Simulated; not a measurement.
The cost of calculations on K4CuP2

The system is a crystal of composition K4CuP2. A run at the r²SCAN level (7 atoms, 10×10×10 k mesh) finished in 56 s, on 1 thread of an Intel Xeon 6975P-C (Granite Rapids). Every run below took under a minute.

Starting cell: 7 atoms, space group I4/mmm, edges of 7.179 Å, angles of 132.4°, 132.4° and 69.6°, 28.25 Å³ per atom. Relaxation of cell and atoms, run with an electronic-structure code. Settings: plane waves to 420 eV with PAW; a 4×4×4 k mesh; no spin polarisation. PBE took 25 s on 1 thread of an Intel Xeon 6975P-C (Granite Rapids). Result: relaxed volume 39.19 Å³/atom, no gap.

Another cell: 7 atoms, space group I4/mmm, edges of 9.523 Å, angles of 149.9°, 149.9° and 43.1°, 30.95 Å³ per atom. Single point with forces and stress, run with an electronic-structure code. Settings: plane waves to 500 eV with PAW; a 10×10×10 k mesh; no spin polarisation. r²SCAN took 56 s on 1 thread of an Intel Xeon 6975P-C (Granite Rapids). Result: no gap, pressure −0.8 GPa, largest force 0.173 eV/Å.

The r²SCAN run was launched with:
    dft run input.yaml --threads 1 --pin off --max-ram 2560MiB --backend cpu --events-out ev --progress --plain --runs-dir out

Times are wall-clock times, each measured once on a host shared with other jobs, which makes it rough. The program was a development build of December 2026, and later builds may differ in speed. The results hold for the settings shown, and need not be converged.
